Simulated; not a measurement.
How long does r²SCAN take for In3Te5?

The system is a crystal of composition In3Te5. A run at the r²SCAN level (8 atoms, 6×6×6 k mesh) finished in 52 s, on 1 thread of an Arm Neoverse V1.

Cell: 8 atoms, space group Pm-3m, edges of 6.325 Å, angles of 90°, 31.63 Å³ per atom. Single points with forces and stress, computed with an electronic-structure code. Settings: no spin polarisation. Hardware for each run: 1 thread of an Arm Neoverse V1.

Method  Basis        k mesh  Gap (eV)  Pressure (GPa)  Wall time
PBE     PAW, 420 eV  4×4×4   none      0.7             14 s
r²SCAN  PAW, 500 eV  6×6×6   none      −1.1            52 s

No ratio is drawn from the two times, since the runs differ in settings.

The r²SCAN run was launched with:
    dft run input.yaml --threads 1 --pin off --max-ram 2560MiB --backend cpu --events-out ev --progress --plain --runs-dir out

Each time is the wall time of a single run on a host shared with other jobs, which makes it rough. The times of the program are those of a development build of December 2026. The results hold for the settings shown, and need not be converged.
